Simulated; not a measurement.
# HfHO at 13 levels of theory: results, times and hardware

HfHO has 3 atoms, and is taken here with a charge of +1 and with spin multiplicity 1. A run at the CCSDTQ/def2-SVP level (51 basis functions) finished in 10 min, on one NVIDIA H100 GPU and 2 threads of an AMD EPYC 7R13 (Zen 3).

Neighbour distances: Hf–O 1.79 Å, O–H 0.96 Å. The geometry need not be a minimum. Single points, computed with an electronic-structure code. Settings: core potential.

| Method | Basis | Energy (hartree) | Correlation energy (hartree) | Wall time | Hardware | Notes |
| --- | --- | --- | --- | --- | --- | --- |
| PBE | def2-SVP (51 functions) | −123.43623 | – | 9.0 s | 1 thread, AMD EPYC 7R13 (Zen 3) | unrestricted |
| revPBE | def2-SVP (51 functions) | −123.52592 | – | 8.5 s | 1 thread, AMD EPYC 7R13 (Zen 3) | unrestricted |
| B97M-V | def2-SVP (51 functions) | −123.46381 | – | 55 s | 1 thread, AMD EPYC 7R13 (Zen 3) | unrestricted |
| r²SCAN | def2-SVP (51 functions) | −123.47578 | – | 19 s | 1 thread, AMD EPYC 7R13 (Zen 3) | unrestricted |
| HF | def2-SVP (51 functions) | −122.62055 | – | 1.3 s | 1 thread, AMD EPYC 7R13 (Zen 3) | unrestricted |
| B3LYP | def2-SVP (51 functions) | −123.51308 | – | 3.6 s | 1 thread, AMD EPYC 7R13 (Zen 3) | unrestricted |
| PBE0 | def2-SVP (51 functions) | −123.39878 | – | 3.6 s | 1 thread, AMD EPYC 7R13 (Zen 3) | unrestricted |
| ωB97M-V | def2-SVP (51 functions) | −123.39488 | – | 23 s | 1 thread, AMD EPYC 7R13 (Zen 3) | unrestricted |
| B2PLYP | def2-SVP (51 functions) | −123.26091 | – | 5.5 s | 1 thread, AMD EPYC 7R13 (Zen 3) | 5 frozen orbitals; unrestricted |
| RPA@PBE | def2-SVP (51 functions) | −122.98096 | −0.38845 | 12 s | 1 thread, AMD EPYC 7R13 (Zen 3) | 5 frozen orbitals; unrestricted |
| CCSD(T) | def2-SVP (51 functions) | −122.87391 | −0.25336 | 9.5 s | 1 thread, AMD EPYC 7R13 (Zen 3) | 5 frozen orbitals; unrestricted |
| CCSD(T) | def2-TZVPP (101 functions) | −123.04715 | −0.31699 | 15 s | 1 × NVIDIA H100 + 2 threads, AMD EPYC 7R13 (Zen 3) | 5 frozen orbitals; unrestricted |
| CCSDT(Q) | def2-SVP (51 functions) | −122.87548 | −0.25493 | 70 s | 1 × NVIDIA H100 + 2 threads, AMD EPYC 7R13 (Zen 3) | 5 frozen orbitals; unrestricted |
| CCSDTQ | def2-SVP (51 functions) | −122.87678 | −0.26997 | 10 min | 1 × NVIDIA H100 + 2 threads, AMD EPYC 7R13 (Zen 3) | 5 frozen orbitals |

No ratio to PBE/def2-SVP is drawn for the higher levels, because of different hardware or settings or searches for a lower state. ⟨S²⟩ of the unrestricted determinant reaches 0.82, against 0.00 for a pure spin state. CCSDT(Q)/def2-SVP lies 1.57 millihartree below CCSD(T)/def2-SVP. The T1 diagnostic reaches 0.082, so coupled cluster is less dependable here than usual.

The CCSDTQ/def2-SVP run was launched with `dft run in.yaml --threads 2 --pin off --events-out ev --progress --plain --max-ram 24576MiB --backend cuda --devices 0, --max-vram 18GiB`.

Each time is the wall time of a single run on a host shared with other jobs, which makes it rough. Other jobs may have used the GPU too. The program was a development build of December 2026, and later builds may differ in speed. Unless noted, its times include a search for a lower state from other starts. Results belong to these settings; their convergence is not shown here.
